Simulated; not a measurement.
# Timings for SbH2: PBE, CCSDT(Q) and more

SbH2 has 3 atoms, and is taken here as neutral and with spin multiplicity 4, which need not be its ground state. A run at the CCSDT(Q)/def2-SVPD level (48 basis functions) took 13 s, on 1 thread of an Arm Neoverse V1. Every run below took under a minute.

Neighbour distances: Sb–H 2.11 Å. Single points, computed with an electronic-structure code. Settings: unrestricted; core potential. Hardware for each run: 1 thread of an Arm Neoverse V1.

| Method | Basis | Energy (hartree) | Correlation energy (hartree) | Wall time | Notes |
| --- | --- | --- | --- | --- | --- |
| PBE | def2-SVPD (48 functions) | −241.29439 | – | 0.93 s |  |
| r²SCAN | def2-SVPD (48 functions) | −241.40069 | – | 2.4 s | also forces |
| HF | def2-SVPD (48 functions) | −240.30780 | – | 0.57 s |  |
| B3LYP | def2-SVPD (48 functions) | −241.38748 | – | 1.4 s |  |
| r²SCAN0 | def2-SVPD (48 functions) | −241.37042 | – | 2.8 s |  |
| ωB97M-V | def2-SVPD (48 functions) | −241.24490 | – | 7.0 s | also forces |
| PBE-QIDH | def2-SVPD (48 functions) | −241.01231 | – | 1.6 s | 9 frozen orbitals |
| MP2 | def2-SVPD (48 functions) | −240.39998 | −0.09217 | 0.54 s | 4 frozen orbitals |
| RPA@PBE | def2-SVPD (48 functions) | −240.47061 | −0.18611 | 1.4 s | 9 frozen orbitals |
| CCSD(T) | def2-SVPD (48 functions) | −240.41046 | −0.10265 | 3.1 s | 9 frozen orbitals; also forces |
| CCSD(T) | def2-TZVPD (74 functions) | −240.43338 | −0.11799 | 10 s | 9 frozen orbitals; also forces |
| CCSDT(Q) | def2-SVPD (48 functions) | −240.41175 | −0.10395 | 13 s | 9 frozen orbitals |

No ratio to PBE/def2-SVPD is drawn for the higher levels, because of different settings or searches for a lower state. CCSDT(Q)/def2-SVPD lies 1.29 millihartree below CCSD(T)/def2-SVPD.

The CCSDT(Q)/def2-SVPD run was launched with `dft run in.yaml --threads 1 --pin off --events-out ev --progress --plain --max-ram 2393MiB`.

Times are wall-clock times, each measured once on a host shared with other jobs, which makes it rough. The program was a development build of December 2026, and later builds may differ in speed. Unless noted, its times include a search for a lower state from other starts. Results belong to these settings; their convergence is not shown here.
